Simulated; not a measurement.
# What r²SCAN and CCSD(T) cost for C4H8SSe

C4H8SSe (SMILES C1CSC[Se]C1) has 14 atoms, and is taken here as neutral and with spin multiplicity 1. A run at the CCSD(T)/def2-SVP level (146 basis functions) needed 39 s, on 4 threads of an Arm Neoverse V1. Every run below took under a minute.

Neighbour distances: C–Se 1.97 to 2.00 Å, C–S 1.82 to 1.83 Å, C–C 1.53 to 1.54 Å, C–H 1.10 Å. Single points, computed with an electronic-structure code. Each one ran with 4 threads of an Arm Neoverse V1.
- PBE0 (def2-SVPD, 212 functions; also forces): 7.5 s; energy −2955.85386 hartree, HOMO–LUMO gap 5.69 eV, dipole 1.29 D
- MP2 (def2-TZVPP, 326 functions; 18 frozen orbitals): 14 s; energy −2954.69745 hartree, correlation energy −1.13997 hartree
- CCSD(T) (def2-SVP, 146 functions; 18 frozen orbitals): 39 s; energy −2953.97211 hartree, correlation energy −1.02446 hartree

No ratio to PBE0/def2-SVPD is drawn for MP2/def2-TZVPP or CCSD(T)/def2-SVP, since the runs differ in settings.

Another geometry was used too. Neighbour distances: C–Se 1.98 to 1.99 Å, C–S 1.80 to 1.83 Å, C–C 1.52 to 1.53 Å, C–H 1.09 Å. Single point, run with an electronic-structure code. Settings: def2-SVP (146 functions); no search from other starts. r²SCAN-D4 took 2.3 s on 4 threads of an Arm Neoverse V1. Result: energy −2956.31814 hartree.

The CCSD(T)/def2-SVP run was launched with `dft run input.yaml --threads 4 --pin off --max-ram 7830MiB --events-out events.jsonl --progress --plain --runs-dir runs`.

Each time is the wall time of a single run on a host shared with other jobs, which makes it rough. The times of the program are those of a development build of December 2026. Unless noted, its times include a search for a lower state from other starts. The results hold for the settings shown, and need not be converged.
